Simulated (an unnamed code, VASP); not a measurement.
# H10SO4: results and run times by method

The system is a disordered cell of composition H10SO4. A relaxation of the atoms at the r²SCAN level (15 atoms, 1×1×1 k mesh) needed 2.1 min in the unnamed code, on 1 thread of an Arm Neoverse V1.

Starting cell: 15 atoms, edges of 5.828 Å, angles of 90°, 13.20 Å³ per atom. Relaxation of the atoms, run with the unnamed code. Settings: plane waves to 500 eV with PAW; a 1×1×1 k mesh; no spin polarisation. r²SCAN took 2.1 min on 1 thread of an Arm Neoverse V1. Result: gap 4.69 eV.

Another structure of this composition: 15 atoms, edges of 5.646 Å, angles of 90°, 12.00 Å³ per atom. Single point with forces and stress, computed with VASP 6.6.1. Settings: plane waves to 520 eV with PAW (H, O, S); a 1×1×1 k mesh; no spin polarisation; PBE. Result: pressure 0.1 GPa, largest force 0.126 eV/Å.

The r²SCAN run was launched with `dft run input.yaml --threads 1 --pin off --max-ram 3072MiB --backend cpu --events-out ev --progress --plain --runs-dir out`.

Each time is the wall time of a single run on a host shared with other jobs, which makes it rough. The times of the unnamed code are those of a development build of December 2026. Gaps lie between the cell's highest filled and lowest empty level on the k mesh. The 1×1×1 mesh is coarse, and a denser one would cost more. The results hold for the settings shown, and need not be converged.
